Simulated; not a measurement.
# The cost of calculations on CH6NSi

CH6NSi has 9 atoms, and is taken here with a charge of +1 and with spin multiplicity 1. A run at the CCSD(T)/def2-TZVPP level (188 basis functions) needed 31 s, on 2 threads of an Arm Neoverse V2. Every run below took under a minute.

Neighbour distances include: Si–N 1.95 Å, C–N 1.49 Å, Si–H 1.52 Å, N–H 1.02 Å. Single points, computed with an electronic-structure code. Settings: def2-TZVPP (188 functions). Hardware for each run: 2 threads of an Arm Neoverse V2.
- PBE-D4: 1.7 s; energy −385.43051 hartree
- r²SCAN-D4: 3.0 s; energy −385.61322 hartree
- B3LYP-D4: 2.3 s; energy −385.74123 hartree
- PBE0-D4: 2.2 s; energy −385.46923 hartree, HOMO–LUMO gap 4.33 eV
- ωB97M-V: 7.0 s; energy −385.63552 hartree
- CCSD(T) (7 frozen orbitals): 31 s; energy −385.06590 hartree, correlation energy −0.54744 hartree

At the same numerical settings on the same kind of machine, r²SCAN-D4 took about 1.8 times as long as PBE-D4, ωB97M-V about 4.1 times and CCSD(T) about 18 times.

The CCSD(T) run was launched with `dft run in.yaml --threads 2 --pin off --events-out ev --progress --plain --max-ram 4352MiB`.

Times are wall-clock times, each measured once on a host shared with other jobs, which makes it rough. The times of the program are those of a development build of December 2026. Unless noted, its times include a search for a lower state from other starts. Results belong to these settings; their convergence is not shown here.
